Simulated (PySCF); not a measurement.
# Timings for C2H9F3GeO2Si2: KT2 and PBE0

C2H9F3GeO2Si2 (SMILES C[O][GeH]([CH2][SiH3])[O][Si](F)(F)F) has 19 atoms, and is taken here as neutral and with spin multiplicity 1. An NMR calculation at the PBE0/pcSseg-1 level (253 basis functions) needed 1.8 min in PySCF, on 1 thread of an Arm Neoverse N1. Every run below took under five minutes.

Neighbour distances include: Ge–O 1.75 to 1.81 Å, Ge–C 1.97 Å, Si–F 1.58 to 1.59 Å, Si–O 1.57 Å. NMR calculations, computed with PySCF 2.14.0 (with in-house routines). Settings: density fitting. Each one ran with 1 thread of an Arm Neoverse N1.

| Method | Basis | Mean C shielding (ppm) | Mean H shielding (ppm) | HOMO–LUMO gap (eV) | Wall time | Notes |
| --- | --- | --- | --- | --- | --- | --- |
| KT2 | 6-31G* (184 functions) | 166.7 | 28.71 | 5.88 | 64 s | continuum solvent, benzene |
| PBE0 | pcSseg-1 (253 functions) | 160.0 | 28.27 | 8.36 | 1.8 min | also field gradients |

No ratio is drawn from the two times, since the runs differ in settings.

Each time is the wall time of a single run on a shared host, where other jobs can slow it. The results hold for the settings shown, and need not be converged.
